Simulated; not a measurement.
# TeCl4 at 3 levels of theory: results, times and hardware

TeCl4 has 5 atoms, and is taken here as neutral and with spin multiplicity 3, which need not be its ground state. A run at the PBE0-D4/def2-TZVP level (198 basis functions) took 17 s, on 4 threads of an Arm Neoverse V2.

Neighbour distances: Te–Cl 2.38 to 2.47 Å. Single points, computed with an electronic-structure code. Settings: def2-TZVP (198 functions); unrestricted; no search from other starts; core potential. Each run used 4 threads of an Arm Neoverse V2.
- PBE-D4 (started from an earlier run): 7.5 s; energy −2108.10687 hartree
- r²SCAN-D4 (started from an earlier run): 9.5 s; energy −2108.82833 hartree
- PBE0-D4: 17 s; energy −2108.24683 hartree

No ratio to PBE-D4 is drawn for r²SCAN-D4 or PBE0-D4, because of different settings or a start from an earlier run.

The PBE0-D4 run was launched with `dft run in.yaml --threads 4 --pin off --events-out ev --progress --plain --max-ram 3916MiB`.

Each time is the wall time of a single run on a shared host, where other jobs can slow it. The times of the program are those of a development build of December 2026. Results belong to these settings; their convergence is not shown here.
